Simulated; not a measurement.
# CsCrF4: results and run times by method

The system is a crystal of composition CsCrF4. A run at the r²SCAN level (18 atoms, 4×4×7 k mesh) finished in 20 s, on 6 threads of an Intel Xeon Platinum 8488C (Sapphire Rapids).

Cell: 18 atoms, space group P-62m, edges of 9.650, 9.650 and 3.857 Å, angles of 90°, 90° and 120°, 17.28 Å³ per atom. Single point with forces and stress, run with an electronic-structure code. Settings: plane waves to 500 eV with PAW (an earlier set); a 4×4×7 k mesh; no spin polarisation. r²SCAN took 20 s on 6 threads of an Intel Xeon Platinum 8488C (Sapphire Rapids). Result: no gap, pressure −1.5 GPa, largest force 0.313 eV/Å.

Another cell: 18 atoms, space group P-62m, edges of 9.840, 9.840 and 3.964 Å, angles of 90°, 90° and 120°, 18.47 Å³ per atom. Single point with forces, stress and populations, computed with an electronic-structure code. Settings: plane waves to 420 eV with PAW; a 3×3×4 k mesh; spin-polarised. PBE took 2.1 min on 1 thread of an Intel Xeon Platinum 8259CL (Cascade Lake). Result: gap 0.91 eV, pressure −1.8 GPa, largest force 0.468 eV/Å, net moment 3.00 μB.

The r²SCAN run was launched with `dft run input.yaml --threads 6 --pin off --max-ram 14336MiB --backend cpu --events-out ev --progress --plain --runs-dir out`.

Each time is the wall time of a single run on a shared host, where other jobs can slow it. The times of the program are those of a development build of December 2026. With spin, its times can include a search for a lower state. Gaps are read on the k mesh, which can miss the band edges. Results belong to these settings; their convergence is not shown here.
